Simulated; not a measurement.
How long does r²SCAN take for C2H10OSi3?

C2H10OSi3 (SMILES C[SiH]1CO[SiH]1[SiH3]) has 16 atoms, and is taken here as neutral and with spin multiplicity 1. A geometry optimisation at the r²SCAN-D4/6-31G level (86 basis functions) finished in 3.0 min, on 2 threads of an Arm Neoverse N1. Every run below took under five minutes.

Neighbour distances at the start include: Si–Si 2.20 to 2.27 Å, Si–O 1.67 Å, Si–C 1.78 to 1.89 Å, C–O 1.49 Å. Geometry optimisations, computed with an electronic-structure code.

Method     Basis                  Energy (hartree)  Dipole (D)  Wall time  Hardware                    Notes
PBE-D4     STO-3G (52 functions)  −1013.24835       1.86        65 s       1 thread, Arm Neoverse V1   no search from other starts
r²SCAN-D4  6-31G (86 functions)   −1025.58359       2.90        3.0 min    2 threads, Arm Neoverse N1

No cost ratio is given, since the runs differ in hardware and settings.

The r²SCAN-D4/6-31G run was launched with:
    dft run input.yaml --threads 2 --pin off --max-ram 3072MiB --backend cpu --events-out ev --progress --plain --runs-dir out

Each time is the wall time of a single run on a host shared with other jobs, which makes it rough. The program was a development build of December 2026, and later builds may differ in speed. Unless noted, its times include a search for a lower state from other starts. Results belong to these settings; their convergence is not shown here.
